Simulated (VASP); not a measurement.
# Ba at 5 levels of theory: results, times and hardware

The system is a crystal of composition Ba. A run at the HSE06 level (1 atom, 6×6×6 k mesh) finished in 16 min in VASP, with 1 MPI rank on an Intel Xeon 6975P-C (Granite Rapids).

Starting cell: 1 atom, space group Fm-3m, edges of 4.572 Å, angles of 60°, 67.56 Å³ per atom. Relaxations of cell and atoms, computed with VASP 6.6.1. Settings: plane waves to 600 eV with PAW (Ba_sv); no spin polarisation. Each run used 1 MPI rank on an Intel Xeon 6975P-C (Granite Rapids).

| Method | k mesh | Relaxed volume (Å³/atom) | Gap (eV) | Wall time |
| --- | --- | --- | --- | --- |
| PBEsol | 7×7×7 | 59.98 | none | 35 s |
| RPBE | 7×7×7 | 70.43 | none | 23 s |
| r²SCAN | 14×14×14 | 67.37 | none | 8.3 min |

No ratio to PBEsol is drawn for r²SCAN, since the runs differ in settings. The time of r²SCAN includes a first step with PBE, which took 49 s.

Another cell: 1 atom, space group Fm-3m, edges of 4.466 Å, angles of 60°, 63.00 Å³ per atom. Single points, run with VASP 6.6.1. Settings: plane waves to 520 eV with PAW (Ba_sv); a 6×6×6 k mesh; no spin polarisation.

| Method | Gap (eV) | Pressure (GPa) | Wall time | Hardware |
| --- | --- | --- | --- | --- |
| PBE | none | 0.0 | 6.7 s | 1 MPI rank, Intel Xeon Platinum 8488C (Sapphire Rapids) |
| HSE06 | none | 0.6 | 16 min | 1 MPI rank, Intel Xeon 6975P-C (Granite Rapids) |

No cost ratio is given, since the runs differ in hardware and settings. The time of HSE06 includes a first step with PBE, which took 3.9 s.

Each step of the HSE06 run was launched with `mpirun -np 1 vasp_std > vasp.out`.

Each time is the wall time of a single run on a host shared with other jobs, which makes it rough. Results belong to these settings; their convergence is not shown here.
